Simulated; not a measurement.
# Timings for Sr7ZrTi8O24: PBEsol and HSE06

The system is a supercell of composition Sr7ZrTi8O24. A run at the HSE06 level (40 atoms, 1×1×1 shifted k mesh) finished in 98 s, on 7 threads of an Arm Neoverse V2. Every run below took under five minutes.

Cell: 40 atoms, edges of 7.783 Å, angles of 90°, 11.79 Å³ per atom. Single point with forces, populations and analysis of states, computed with an electronic-structure code. Settings: plane waves to 420 eV with PAW; a 1×1×1 shifted k mesh; no spin polarisation; symmetry off. HSE06 took 98 s on 7 threads of an Arm Neoverse V2. Result: gap 0.58 eV, largest force 0.323 eV/Å.

At one k point in this cell, the results of HSE06 may be off.

Starting cell: 40 atoms, edges of 7.783 Å, angles of 90°, 11.79 Å³ per atom. Its atoms' positions may differ from those above. Relaxation of the atoms, computed with an electronic-structure code. Further output: populations. Settings: plane waves to 420 eV with PAW; a 1×1×1 shifted k mesh; no spin polarisation; symmetry off. PBEsol took 45 s on 7 threads of an Arm Neoverse V2. Result: gap 0.18 eV.

The HSE06 run was launched with `dft run in.yaml --threads 7 --pin off --max-ram 13300MiB --runs-dir r --events-out ev --progress --plain`.

Each time is the wall time of a single run on a shared host, where other jobs can slow it. The times of the program are those of a development build of December 2026. Gaps lie between the cell's highest filled and lowest empty level on the k mesh. The 1×1×1 mesh is coarse, and a denser one would cost more. The results hold for the settings shown, and need not be converged.
